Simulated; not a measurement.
What PBE and CCSD(T) cost for CH4GaO

CH4GaO has 7 atoms, and is taken here with a charge of −1 and with spin multiplicity 1. A run at the CCSD(T)/def2-TZVPPD level (199 basis functions) needed 95 s, on 2 threads of an Arm Neoverse V1. Every run below took under five minutes.

Neighbour distances: Ga–C 1.89 Å, O–H 0.96 to 1.00 Å, C–H 1.10 Å. No bond of normal length joins CH2Ga and H2O, which come within 2.05 Å. Single points, computed with an electronic-structure code. Settings: def2-TZVPPD (199 functions). Each run used 2 threads of an Arm Neoverse V1.

Method     Energy (hartree)  Correlation energy (hartree)  HOMO–LUMO gap (eV)  Wall time  Notes
PBE-D4     −2040.20883       –                             –                   2.7 s
r²SCAN-D4  −2040.55167       –                             –                   4.8 s
B3LYP-D4   −2040.69696       –                             –                   4.0 s
PBE0-D4    −2040.24378       –                             3.62                3.4 s
ωB97M-V    −2040.47153       –                             –                   13 s
CCSD(T)    −2039.02573       −0.72033                      –                   95 s       11 frozen orbitals

At the same numerical settings on the same kind of machine, r²SCAN-D4 took about 1.8 times as long as PBE-D4, ωB97M-V about 4.6 times and CCSD(T) about 35 times.

The CCSD(T) run was launched with:
    dft run in.yaml --threads 2 --pin off --events-out ev --progress --plain --max-ram 4352MiB

Each time is the wall time of a single run on a shared host, where other jobs can slow it. The times of the program are those of a development build of December 2026. Unless noted, its times include a search for a lower state from other starts. Results belong to these settings; their convergence is not shown here.
